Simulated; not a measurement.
# What PBE and HSE06 cost for La36O53F

The system is a supercell of composition La36O53F with a charge of +1 per cell. A run at the HSE06 level (90 atoms, 1×1×1 k mesh) finished in 5.9 min, on 8 threads of an Intel Xeon Platinum 8259CL (Cascade Lake), building on an earlier run. Every run below took under ten minutes.

Cell: 90 atoms, edges of 11.822, 11.822 and 12.376 Å, angles of 90°, 90° and 120°, 16.64 Å³ per atom. Single points with forces, run with an electronic-structure code. Settings: no spin polarisation. Each run used 8 threads of an Intel Xeon Platinum 8259CL (Cascade Lake).
- PBE (plane waves to 420 eV with PAW (an earlier set); 2×2×2 shifted mesh; started from an earlier run; also populations and analysis of states): 2.0 min; gap 3.92 eV, largest force 0.027 eV/Å
- r²SCAN (plane waves to 500 eV with PAW (an earlier set); 1×1×1 mesh): 37 s; gap 4.22 eV, largest force 0.053 eV/Å
- HSE06 (plane waves to 420 eV with PAW (an earlier set); 1×1×1 mesh; started from an earlier run; also populations and analysis of states): 5.9 min; gap 5.27 eV, largest force 0.195 eV/Å

No ratio to PBE is drawn for r²SCAN or HSE06, since the runs differ in settings.

The HSE06 run was launched with `dft run input.yaml --threads 8 --pin off --max-ram 19783MiB --backend cpu --events-out ev --progress --plain --runs-dir out`.

Times are wall-clock times, each measured once on a shared host, where other jobs can slow it. The program was a development build of December 2026, and later builds may differ in speed. Gaps lie between the cell's highest filled and lowest empty level on the k mesh. The results hold for the settings shown, and need not be converged.
